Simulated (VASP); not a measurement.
# MnB at 3 levels of theory: results, times and hardware

The system is a crystal of composition MnB. A run at the r²SCAN level (8 atoms, 4×7×5 k mesh) finished in 7.6 min in VASP, with 1 MPI rank on an AMD EPYC 9R45 (Zen 5). Every run below took under ten minutes.

Cell: 8 atoms, space group Pnma, edges of 5.563, 2.977 and 4.147 Å, angles of 90°, 8.59 Å³ per atom. Single points with forces, stress and populations, run with VASP 6.6.1. Settings: plane waves to 520 eV with PAW (B, Mn_pv); spin-polarised.
- PBE (5×9×7 mesh): 5.1 min with 1 MPI rank on an Intel Xeon Platinum 8259CL (Cascade Lake); no gap, pressure −6.7 GPa, largest force 0.103 eV/Å, net moment 7.69 μB
- PBEsol (6×12×8 mesh): 3.6 min with 4 MPI ranks on an Intel Xeon Platinum 8259CL (Cascade Lake); no gap, pressure −16.9 GPa, largest force 0.295 eV/Å, net moment 0.00 μB
- r²SCAN (4×7×5 mesh): 7.6 min with 1 MPI rank on an AMD EPYC 9R45 (Zen 5); no gap, pressure −7.2 GPa, largest force 0.160 eV/Å, net moment 8.48 μB

No ratio to PBE is drawn for r²SCAN, since the runs differ in hardware and settings. The time of r²SCAN includes a first step with PBE, which took 1.8 min.

Each step of the r²SCAN run was launched with `mpirun -np 1 vasp_std > vasp.out`.

Times are wall-clock times, each measured once on a host shared with other jobs, which makes it rough. Results belong to these settings; their convergence is not shown here.
